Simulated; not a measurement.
# How long does B3LYP take for GdO?

The system is a crystal of composition GdO. A run at the B3LYP level (2 atoms, 5×5×5 k mesh) needed 31 s, on one NVIDIA H100 GPU and 2 threads of an AMD EPYC 7R13 (Zen 3).

Cell: 2 atoms, space group Fm-3m, edges of 3.328 Å, angles of 60°, 13.04 Å³ per atom. Single points with forces and stress, run with an electronic-structure code. Settings: plane waves to 420 eV with PAW; spin-polarised.

| Method | k mesh | Gap (eV) | Pressure (GPa) | Net moment (μB) | Wall time | Hardware | Notes |
| --- | --- | --- | --- | --- | --- | --- | --- |
| PBE | 10×10×10 | none | 22.3 | 6.69 | 2.6 s | 2 threads, Arm Neoverse V2 |  |
| B3LYP | 5×5×5 | none | 26.1 | 6.85 | 31 s | 1 × NVIDIA H100 + 2 threads, AMD EPYC 7R13 (Zen 3) | also fields on a grid |
| PBE0 | 5×5×5 | none | 19.4 | 6.85 | 22 s | 1 × NVIDIA H100 + 2 threads, AMD EPYC 7R13 (Zen 3) |  |

No ratio to PBE is drawn for B3LYP or PBE0, since the runs differ in hardware and settings.

Starting cell: 4 atoms, space group Fm-3m, edges of 3.447, 3.447 and 6.895 Å, angles of 60°, 14.48 Å³ per atom. Relaxation at fixed volume, computed with an electronic-structure code. Further output: populations. Settings: plane waves to 500 eV with PAW; a 12×12×6 k mesh; spin-polarised; started from an earlier run. r²SCAN took 2.0 min on 2 threads of an Arm Neoverse V2. Result: no gap.

Starting cell: 2 atoms, space group Fm-3m, edges of 3.328 Å, angles of 60°, 13.04 Å³ per atom. Relaxation of cell and atoms, computed with an electronic-structure code. Settings: plane waves to 420 eV with PAW; a 5×5×5 k mesh; spin-polarised. PBEsol0 took 2.3 min on one NVIDIA H100 GPU and 2 threads of an AMD EPYC 7R13 (Zen 3). Result: relaxed volume 13.98 Å³/atom, no gap, net moment 6.85 μB.

The r²SCAN run was launched with `dft run input.yaml --threads 2 --pin off --max-ram 2662MiB --backend cpu --events-out ev --progress --plain --runs-dir out`.

Each time is the wall time of a single run on a host shared with other jobs, which makes it rough. Other jobs may have used the GPU too. The program was a development build of December 2026, and later builds may differ in speed. With spin, its times can include a search for a lower state. The 5×5×5 mesh is coarse, and a denser one would cost more. Some runs may not have reached the lowest state. Results belong to these settings; their convergence is not shown here.
